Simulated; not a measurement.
# Timings for C2H2AlP: r²SCAN, CCSD(T) and more

C2H2AlP (SMILES [CH]1=[C]2[PH][Al]12) has 6 atoms, and is taken here as neutral and with spin multiplicity 1. A run at the CCSD(T)/def2-TZVP level (148 basis functions) needed 29 s, on 1 thread of an Arm Neoverse V1.

Neighbour distances include: Al–P 2.60 Å, C–P 1.74 Å, Al–C 2.11 to 2.26 Å, C–C 1.29 Å. Single points, computed with an electronic-structure code. Each one ran with 1 thread of an Arm Neoverse V1.
- PBE0 (def2-TZVPD, 178 functions; also forces): 8.7 s; energy −660.83535 hartree, HOMO–LUMO gap 4.83 eV, dipole 1.00 D
- CCSD(T) (def2-TZVP, 148 functions; 12 frozen orbitals): 29 s; energy −660.09809 hartree, correlation energy −0.57850 hartree

No ratio is drawn from the two times, since the runs differ in settings.

Another geometry was used too. Neighbour distances include: Al–P 2.50 Å, C–P 1.72 Å, Al–C 2.10 to 2.33 Å, C–C 1.28 Å. Single point, run with an electronic-structure code. Settings: def2-SVP (74 functions); no search from other starts. r²SCAN-D4 took 2.4 s on 1 thread of an Arm Neoverse V1. Result: energy −660.78313 hartree.

The CCSD(T)/def2-TZVP run was launched with `dft run input.yaml --threads 1 --pin off --max-ram 2610MiB --events-out events.jsonl --progress --plain --runs-dir runs`.

Each time is the wall time of a single run on a host shared with other jobs, which makes it rough. The times of the program are those of a development build of December 2026. Unless noted, its times include a search for a lower state from other starts. The results hold for the settings shown, and need not be converged.
